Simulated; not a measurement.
# LaAl at 3 levels of theory: results, times and hardware

The system is a crystal of composition LaAl. A relaxation of cell and atoms at the r²SCAN level (8 atoms, 6×6×6 k mesh) finished in 20 s, on 8 threads of an Intel Xeon 6975P-C (Granite Rapids). Every run below took under a minute.

Starting cell: 8 atoms, space group Cmcm, edges of 6.154, 6.154 and 5.761 Å, angles of 90°, 90° and 78.9°, 26.76 Å³ per atom. Relaxations of cell and atoms, run with an electronic-structure code. Settings: a 6×6×6 k mesh; no spin polarisation. Each run used 8 threads of an Intel Xeon 6975P-C (Granite Rapids).
- PBE (plane waves to 420 eV with PAW): 8.7 s; relaxed volume 26.55 Å³/atom, no gap
- PBEsol (plane waves to 420 eV with PAW): 17 s; relaxed volume 25.45 Å³/atom, no gap
- r²SCAN (plane waves to 500 eV with PAW; also fields on a grid): 20 s; relaxed volume 26.56 Å³/atom, no gap

No ratio to PBE is drawn for r²SCAN, since the runs differ in settings.

The r²SCAN run was launched with `dft run input.yaml --threads 8 --pin off --max-ram 14336MiB --backend cpu --events-out ev --progress --plain --runs-dir out`.

Each time is the wall time of a single run on a host shared with other jobs, which makes it rough. The program was a development build of December 2026, and later builds may differ in speed. Results belong to these settings; their convergence is not shown here.
